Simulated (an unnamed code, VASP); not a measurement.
Timings for AuBF4: r²SCAN

The system is a crystal of composition AuBF4. A relaxation of cell and atoms at the r²SCAN+rVV10 level (6 atoms, 6×6×6 k mesh) took 4.0 min in the unnamed code, on 2 threads of an Arm Neoverse V2.

Starting cell: 6 atoms, space group I222, edges of 4.797 Å, angles of 99.1°, 116.4° and 113.4°, 13.81 Å³ per atom. Relaxation of cell and atoms, computed with the unnamed code. Settings: plane waves to 500 eV with PAW; a 6×6×6 k mesh; no spin polarisation. r²SCAN+rVV10 took 4.0 min on 2 threads of an Arm Neoverse V2. Result: relaxed volume 12.25 Å³/atom, gap 1.38 eV.

The cell is the same as at the start above. Single point with forces and stress, computed with VASP 6.6.1. Settings: plane waves to 600 eV with PAW (Au, B, F); a 6×6×6 k mesh; no spin polarisation; PBEsol. Result: gap 1.07 eV, pressure 0.3 GPa, largest force 0.207 eV/Å.

The r²SCAN+rVV10 run was launched with:
    dft run input.yaml --threads 2 --pin off --max-ram 2211MiB --backend cpu --events-out ev --progress --plain --runs-dir out

Each time is the wall time of a single run on a shared host, where other jobs can slow it. The unnamed code was a development build of December 2026, and later builds may differ in speed. Gaps are read on the k mesh, which can miss the band edges. Results belong to these settings; their convergence is not shown here.
